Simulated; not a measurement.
# Mo30Ru at 2 levels of theory: results, times and hardware

The system is a supercell of composition Mo30Ru. A run at the r²SCAN level (31 atoms, 2×2×2 k mesh) finished in 31 s, on 8 threads of an Arm Neoverse V2. Every run below took under five minutes.

Cell: 31 atoms, edges of 8.942 Å, angles of 60°, 16.31 Å³ per atom. Single points with forces, run with an electronic-structure code. Settings: no spin polarisation. Each run used 8 threads of an Arm Neoverse V2.
- PBE (plane waves to 420 eV with PAW (an earlier set); 4×4×4 mesh): 1.9 min; no gap, largest force 0.287 eV/Å
- r²SCAN (plane waves to 500 eV with PAW (an earlier set); 2×2×2 mesh): 31 s; no gap, largest force 0.074 eV/Å

No ratio is drawn from the two times, since the runs differ in settings.

The r²SCAN run was launched with `dft run input.yaml --threads 8 --pin off --max-ram 18841MiB --backend cpu --events-out ev --progress --plain --runs-dir out`.

Each time is the wall time of a single run on a shared host, where other jobs can slow it. The times of the program are those of a development build of December 2026. Results belong to these settings; their convergence is not shown here.
